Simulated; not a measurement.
# How long does HSE06 take for Hf31O65?

The system is a supercell of composition Hf31O65 with a charge of −2 per cell. A run at the HSE06 level (96 atoms, 1×1×1 shifted k mesh) needed 80 s, on one NVIDIA GB300 GPU and 8 threads of an Arm Neoverse V2.

Cell: 96 atoms, edges of 10.192, 10.353 and 10.541 Å, angles of 90°, 99.6° and 90°, 11.42 Å³ per atom. Single point with forces, populations and analysis of states, computed with an electronic-structure code. Settings: plane waves to 420 eV with PAW; a 1×1×1 shifted k mesh; no spin polarisation; symmetry off. HSE06 took 80 s on one NVIDIA GB300 GPU and 8 threads of an Arm Neoverse V2. Result: gap 5.16 eV, largest force 0.894 eV/Å.

The forces show that the atoms are well away from equilibrium.

Starting cell: 96 atoms, edges of 10.192, 10.353 and 10.541 Å, angles of 90°, 99.6° and 90°, 11.42 Å³ per atom. Its atoms' positions may differ from those above. Relaxation of the atoms, run with an electronic-structure code. Further output: populations. Settings: plane waves to 420 eV with PAW; a 1×1×1 shifted k mesh; no spin polarisation; symmetry off. PBEsol took 30 s on one NVIDIA GB300 GPU and 8 threads of an Arm Neoverse V2. Result: gap 2.97 eV.

The HSE06 run was launched with `dft run in.yaml --threads 8 --pin off --max-ram 118750MiB --runs-dir r --events-out ev --progress --plain --backend cuda --devices 0,`.

Each time is the wall time of a single run on a host shared with other jobs, which makes it rough. Other jobs may have used the GPU too. The times of the program are those of a development build of December 2026. Gaps lie between the cell's highest filled and lowest empty level on the k mesh. Results belong to these settings; their convergence is not shown here.
